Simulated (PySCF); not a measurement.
[The picture that belongs here is missing.]

Figure. C₃H₅, doublet, SMILES `[CH2]C=C`. Negative Laplacian of the density, −∇²ρ in the molecular plane (red positive, blue negative, colour scale in a.u.), with bond paths and bond critical points (dots).

Computed with PySCF, r2SCAN/6-31G*, geometry: GFN2-xTB.

At which bond critical points in this plane is charge locally concentrated, and at which depleted?

Answer. Concentrated (∇²ρ < 0): C2–C3 and C1–C2 (−0.90 a.u.); C1–H4 and C3–H7 (−0.99 a.u.); C1–H5 and C3–H8 (−0.98 a.u.); C2–H6 (−0.96 a.u.). At none is it depleted.

Where along C1–H4 does the critical point lie?

Answer. 0.68 Å from C1 and 0.39 Å from H4.
